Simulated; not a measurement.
# Timings for MgAlNO2: HF and r²SCAN

MgAlNO2 has 5 atoms, and is taken here as neutral and with spin multiplicity 1. A run at the r²SCAN-D4/def2-SVP level (78 basis functions) took 2.6 s, on 1 thread of an Arm Neoverse V2. Every run below took under ten seconds.

Neighbour distances include: Mg–Al 2.78 Å, Al–O 1.77 Å, Al–N 1.89 Å, Mg–O 1.91 to 2.11 Å. Single points, run with an electronic-structure code. Each run used 1 thread of an Arm Neoverse V2.
- r²SCAN-D4 (def2-SVP, 78 functions; no search from other starts): 2.6 s; energy −647.16503 hartree
- HF (STO-3G, 33 functions): 0.22 s; energy −637.42731 hartree

No cost ratio is given, since the runs differ in settings.

The r²SCAN-D4/def2-SVP run was launched with `dft run input.yaml --threads 1 --pin off --max-ram 2610MiB --events-out events.jsonl --progress --plain --runs-dir runs`.

Times are wall-clock times, each measured once on a host shared with other jobs, which makes it rough. The times of the program are those of a development build of December 2026. Unless noted, its times include a search for a lower state from other starts. Results belong to these settings; their convergence is not shown here.
